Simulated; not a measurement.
# What r²SCAN and PBE0 cost for C6H9ClSi

C6H9ClSi (SMILES CC#C[Si]1(Cl)CCC1) has 17 atoms, and is taken here as neutral and with spin multiplicity 3, which need not be its ground state. A run at the PBE0/def2-SVPD level (243 basis functions) needed 75 s, on 4 threads of an Arm Neoverse V1. Every run below took under five minutes.

Neighbour distances: Si–Cl 2.09 Å, Si–C 1.82 to 1.89 Å, C–C 1.22 to 1.57 Å, C–H 1.10 Å. Single point, run with an electronic-structure code. Settings: def2-SVPD (243 functions); unrestricted. PBE0 took 75 s on 4 threads of an Arm Neoverse V1. Result: energy −982.62631 hartree.

Another geometry was used too. Neighbour distances: Si–Cl 2.03 Å, Si–C 1.84 to 1.91 Å, C–C 1.21 to 1.54 Å, C–H 1.09 Å. Single point, run with an electronic-structure code. Settings: def2-SVP (165 functions); unrestricted; no search from other starts. r²SCAN-D4 took 9.9 s on 4 threads of an Arm Neoverse V1. Result: energy −982.95868 hartree.

The PBE0/def2-SVPD run was launched with `dft run input.yaml --threads 4 --pin off --max-ram 7830MiB --events-out events.jsonl --progress --plain --runs-dir runs`.

Times are wall-clock times, each measured once on a host shared with other jobs, which makes it rough. The program was a development build of December 2026, and later builds may differ in speed. Unless noted, its times include a search for a lower state from other starts. The results hold for the settings shown, and need not be converged.
